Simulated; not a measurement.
# Timings for VGa47O72: PBEsol and HSE06

The system is a supercell of composition VGa47O72 with a charge of +2 per cell. A run at the HSE06 level (120 atoms, 1×1×1 shifted k mesh) took 55 s, on one NVIDIA GB200 GPU and 8 threads of an Arm Neoverse V2. Every run below took under a minute.

Cell: 120 atoms, edges of 12.277, 9.142 and 11.621 Å, angles of 90°, 103.7° and 90°, 10.56 Å³ per atom. Single point with forces, populations and analysis of states, run with an electronic-structure code. Settings: plane waves to 420 eV with PAW; a 1×1×1 shifted k mesh; no spin polarisation; symmetry off. HSE06 took 55 s on one NVIDIA GB200 GPU and 8 threads of an Arm Neoverse V2. Result: gap 3.50 eV, largest force 0.775 eV/Å.

The forces show that the atoms are well away from equilibrium.

Starting cell: 120 atoms, edges of 12.277, 9.142 and 11.621 Å, angles of 90°, 103.7° and 90°, 10.56 Å³ per atom. Its atoms' positions may differ from those above. Relaxation of the atoms, computed with an electronic-structure code. Further output: populations. Settings: plane waves to 420 eV with PAW; a 1×1×1 shifted k mesh; no spin polarisation; symmetry off. PBEsol took 9.1 s on one NVIDIA GB200 GPU and 8 threads of an Arm Neoverse V2. Result: gap 1.97 eV.

The HSE06 run was launched with `dft run in.yaml --threads 8 --pin off --max-ram 118750MiB --runs-dir r --events-out ev --progress --plain --backend cuda --devices 0, --max-vram 170GiB`.

Times are wall-clock times, each measured once on a shared host, where other jobs can slow it. Other jobs may have used the GPU too. The times of the program are those of a development build of December 2026. Gaps lie between the cell's highest filled and lowest empty level on the k mesh. The results hold for the settings shown, and need not be converged.
